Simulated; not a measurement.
# C3H8GeOSi at 3 levels of theory: results, times and hardware

C3H8GeOSi (SMILES C#[C][GeH]([CH3])[O][SiH3]) has 14 atoms, and is taken here as neutral and with spin multiplicity 1. A run at the CCSD(T)/def2-SVP level (146 basis functions) finished in 22 s, on 4 threads of an Intel Xeon Platinum 8259CL (Cascade Lake). Every run below took under a minute.

Neighbour distances include: Ge–O 1.79 Å, Ge–C 1.92 to 1.95 Å, Si–O 1.66 Å, C–C 1.22 Å. Single points, run with an electronic-structure code. Hardware for each run: 4 threads of an Intel Xeon Platinum 8259CL (Cascade Lake).
- MP2 (def2-TZVPP, 326 functions; 18 frozen orbitals): 9.3 s; energy −2558.62948 hartree, correlation energy −1.09381 hartree
- CCSD(T) (def2-SVP, 146 functions; 18 frozen orbitals): 22 s; energy −2557.91991 hartree, correlation energy −0.98515 hartree

No cost ratio is given, since the runs differ in settings.

Another geometry was used too. Neighbour distances include: Ge–O 1.75 Å, Ge–C 1.91 to 1.97 Å, Si–O 1.62 Å, C–C 1.20 Å. Single point, run with an electronic-structure code. Settings: def2-SVP (146 functions); no search from other starts. r²SCAN-D4 took 1.6 s on 4 threads of an Intel Xeon Platinum 8259CL (Cascade Lake). Result: energy −2560.19401 hartree.

The CCSD(T)/def2-SVP run was launched with `dft run input.yaml --threads 4 --pin off --max-ram 7830MiB --events-out events.jsonl --progress --plain --runs-dir runs`.

Times are wall-clock times, each measured once on a host shared with other jobs, which makes it rough. The times of the program are those of a development build of December 2026. Unless noted, its times include a search for a lower state from other starts. Results belong to these settings; their convergence is not shown here.
